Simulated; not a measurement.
CHGaP at 12 levels of theory: results, times and hardware

CHGaP has 4 atoms, and is taken here as neutral and with spin multiplicity 4, which need not be its ground state. A run at the CCSDT(Q)/cc-pVDZ level (64 basis functions) took 2.9 min, on 1 thread of an Arm Neoverse V2.

Neighbour distances: Ga–C 1.89 Å, C–P 1.70 Å, Ga–H 1.57 Å. Single points, computed with an electronic-structure code. Settings: cc-pVDZ (64 functions); unrestricted. Hardware for each run: 1 thread of an Arm Neoverse V2.

Method    Energy (hartree)  Correlation energy (hartree)  Wall time  Notes
PBE       −2304.19326       –                             9.0 s
r²SCAN    −2304.63514       –                             15 s
HF        −2302.26095       –                             7.5 s
B3LYP     −2304.75837       –                             9.0 s
PBE0      −2304.26054       –                             9.0 s
ωB97M-V   −2304.54362       –                             44 s
B2PLYP    −2304.09691       –                             12 s       20 frozen orbitals
MP2       −2302.47979       −0.21884                      9.5 s      20 frozen orbitals; also forces
RPA@PBE   −2302.66598       −0.46005                      13 s       20 frozen orbitals
CCSD(T)   −2302.54512       −0.28417                      41 s       20 frozen orbitals
BCCD(T)   −2302.54576       −0.28481                      40 s       20 frozen orbitals
CCSDT(Q)  −2302.55221       −0.29125                      2.9 min    20 frozen orbitals

No ratio to PBE is drawn for the higher levels, because of different settings or searches for a lower state. ⟨S²⟩ of the unrestricted determinant reaches 4.10, against 3.75 for a pure spin state. CCSDT(Q) lies 7.09 millihartree below CCSD(T). The T1 diagnostic reaches 0.075, so coupled cluster is less dependable here than usual.

The CCSDT(Q) run was launched with:
    dft run in.yaml --threads 1 --pin off --events-out ev --progress --plain --max-ram 2393MiB

Times are wall-clock times, each measured once on a shared host, where other jobs can slow it. The program was a development build of December 2026, and later builds may differ in speed. Unless noted, its times include a search for a lower state from other starts. The results hold for the settings shown, and need not be converged.
